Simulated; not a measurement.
# C2H5GaGe: results and run times by method

C2H5GaGe has 9 atoms, and is taken here as neutral and with spin multiplicity 1. A run at the CCSD(T)/def2-SVP level (117 basis functions) took 22 s, on 2 threads of an Intel Xeon Platinum 8375C (Ice Lake). Every run below took under a minute.

Neighbour distances include: Ga–Ge 2.94 Å, Ge–C 1.79 Å, Ga–C 1.97 to 1.99 Å, Ga–H 1.59 Å. Single points, run with an electronic-structure code. Each run used 2 threads of an Intel Xeon Platinum 8375C (Ice Lake).

| Method | Basis | Energy (hartree) | Correlation energy (hartree) | HOMO–LUMO gap (eV) | Dipole (D) | Wall time | Notes |
| --- | --- | --- | --- | --- | --- | --- | --- |
| PBE0 | def2-TZVPD (227 functions) | −4080.44070 | – | 4.54 | 0.61 | 12 s | also forces |
| MP2 | def2-TZVPP (228 functions) | −4078.04129 | −0.80603 | – | – | 12 s | 20 frozen orbitals |
| CCSD(T) | def2-SVP (117 functions) | −4077.38952 | −0.75440 | – | – | 22 s | 20 frozen orbitals |

No ratio to PBE0/def2-TZVPD is drawn for MP2/def2-TZVPP or CCSD(T)/def2-SVP, since the runs differ in settings.

The CCSD(T)/def2-SVP run was launched with `dft run input.yaml --threads 2 --pin off --max-ram 4350MiB --events-out events.jsonl --progress --plain --runs-dir runs`.

Times are wall-clock times, each measured once on a host shared with other jobs, which makes it rough. The program was a development build of December 2026, and later builds may differ in speed. Unless noted, its times include a search for a lower state from other starts. Results belong to these settings; their convergence is not shown here.
